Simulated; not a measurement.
# What r²SCAN and B2PLYP cost for C10ClCo2O9Rh

C10ClCo2O9Rh has 23 atoms, and is taken here as neutral and with spin multiplicity 1. A run at the B2PLYP/def2-SVP level (377 basis functions) needed 38 s, on 8 threads of an Intel Xeon Platinum 8259CL (Cascade Lake).

Neighbour distances include: Rh–Co 2.60 Å, Co–Co 2.49 Å, Rh–C 1.91 to 2.11 Å, Co–C 1.77 to 1.96 Å. Single points, run with an electronic-structure code. Settings: core potential.
- PBE0-D4 (def2-TZVP, 756 functions): 74 s on 8 threads of an Intel Xeon Platinum 8375C (Ice Lake); energy −4393.30227 hartree
- B2PLYP (def2-SVP, 377 functions; 34 frozen orbitals; no search from other starts): 38 s on 8 threads of an Intel Xeon Platinum 8259CL (Cascade Lake); energy −4391.69975 hartree

No ratio is drawn from the two times, since the runs differ in hardware and settings.

Another geometry was used too. Neighbour distances include: Rh–Co 2.77 Å, Co–Co 2.52 Å, Rh–C 1.89 to 2.13 Å, Co–C 1.79 to 2.00 Å. Single point, run with an electronic-structure code. Settings: def2-SVP (377 functions); no search from other starts; core potential. r²SCAN-D4 took 9.9 s on 8 threads of an Intel Xeon Platinum 8375C (Ice Lake). Result: energy −4392.86519 hartree, HOMO–LUMO gap 2.52 eV.

The B2PLYP/def2-SVP run was launched with `dft run input.yaml --threads 8 --pin off --max-ram 27840MiB --events-out events.jsonl --progress --plain --runs-dir runs`.

Times are wall-clock times, each measured once on a shared host, where other jobs can slow it. The times of the program are those of a development build of December 2026. Unless noted, its times include a search for a lower state from other starts. Results belong to these settings; their convergence is not shown here.
